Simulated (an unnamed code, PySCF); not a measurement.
# Timings for C7H3NS: r²SCAN and more

C7H3NS (SMILES C#Cc1csnc1C#C) has 12 atoms, and is taken here as neutral and with spin multiplicity 1.

Neighbour distances include: N–S 1.63 Å, C–S 1.71 Å, C–N 1.31 Å, C–C 1.20 to 1.44 Å. Single points, run with the unnamed code. Each one ran with 4 threads of an Arm Neoverse V1.
- r²SCAN-D4 (def2-SVP, 145 functions; no search from other starts): 2.0 s; energy −720.75510 hartree
- HF (STO-3G, 52 functions): 0.22 s; energy −710.28941 hartree

No ratio is drawn from the two times, since the runs differ in settings.

Neighbour distances include: N–S 1.63 Å, C–S 1.71 Å, C–N 1.31 Å, C–C 1.20 to 1.44 Å. TDDFT calculation with polarisability, computed with PySCF 2.14.0 (with in-house routines). Settings: def2-SVPD (211 functions); density fitting; PBE0 (6 singlets and 2 triplets). Result: lowest singlet excitation 4.74 eV, HOMO–LUMO gap 5.47 eV.

The r²SCAN-D4/def2-SVP run was launched with `dft run input.yaml --threads 4 --pin off --max-ram 7830MiB --events-out events.jsonl --progress --plain --runs-dir runs`.

Times are wall-clock times, each measured once on a host shared with other jobs, which makes it rough. The unnamed code was a development build of December 2026, and later builds may differ in speed. Unless noted, its times include a search for a lower state from other starts. The results hold for the settings shown, and need not be converged.
